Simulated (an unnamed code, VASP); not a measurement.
# ZrPbI6 at 2 levels of theory: results, times and hardware

The system is a crystal of composition ZrPbI6. A relaxation of cell and atoms at the r²SCAN+rVV10 level (8 atoms, 4×4×4 k mesh) took 93 s in the unnamed code, on 4 threads of an Arm Neoverse V1.

Starting cell: 8 atoms, space group P4/mmm, edges of 5.192, 5.192 and 9.022 Å, angles of 90°, 30.40 Å³ per atom. Relaxation of cell and atoms, run with the unnamed code. Further output: fields on a grid. Settings: plane waves to 500 eV with PAW; a 4×4×4 k mesh; no spin polarisation. r²SCAN+rVV10 took 93 s on 4 threads of an Arm Neoverse V1. Result: relaxed volume 31.93 Å³/atom, no gap.

The cell is the same as at the start above. Single point with forces and stress, computed with VASP 6.6.1. Settings: plane waves to 520 eV with PAW (I, Pb_d, Zr_sv); a 4×4×2 k mesh; no spin polarisation; PBEsol with 1 MPI rank on an Intel Xeon. Result: no gap, pressure 0.0 GPa.

The r²SCAN+rVV10 run was launched with `dft run input.yaml --threads 4 --pin off --max-ram 4608MiB --backend cpu --events-out ev --progress --plain --runs-dir out`.

Each time is the wall time of a single run on a shared host, where other jobs can slow it. The unnamed code was a development build of December 2026, and later builds may differ in speed. Results belong to these settings; their convergence is not shown here.
